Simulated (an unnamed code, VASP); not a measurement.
# What r²SCAN cost for Cu10

The system is an interface cell of composition Cu10. A relaxation of the atoms and part of the cell at the r²SCAN level (10 atoms, 10×6×8 k mesh) finished in 9.9 min in the unnamed code, on 4 threads of an Intel Xeon Platinum 8488C (Sapphire Rapids).

Starting cell: 10 atoms, edges of 3.579, 5.659 and 7.272 Å, angles of 90°. Relaxation of the atoms and part of the cell, computed with the unnamed code. Further output: fields on a grid. Settings: plane waves to 500 eV with PAW (an earlier set); a 10×6×8 k mesh; no spin polarisation. r²SCAN took 9.9 min on 4 threads of an Intel Xeon Platinum 8488C (Sapphire Rapids). Result: no gap.

Another structure of this composition: 10 atoms, edges of 2.566, 6.285 and 7.851 Å, angles of 90°. Single point with forces, stress and fields on a grid, computed with VASP 6.6.1. Settings: plane waves to 520 eV with PAW (Cu); a 14×6×6 k mesh; no spin polarisation; PBE. Result: no gap, largest force 0.007 eV/Å.

The r²SCAN run was launched with `dft run input.yaml --threads 4 --pin off --max-ram 10240MiB --backend cpu --events-out ev --progress --plain --runs-dir out`.

Each time is the wall time of a single run on a host shared with other jobs, which makes it rough. The times of the unnamed code are those of a development build of December 2026. The results hold for the settings shown, and need not be converged.
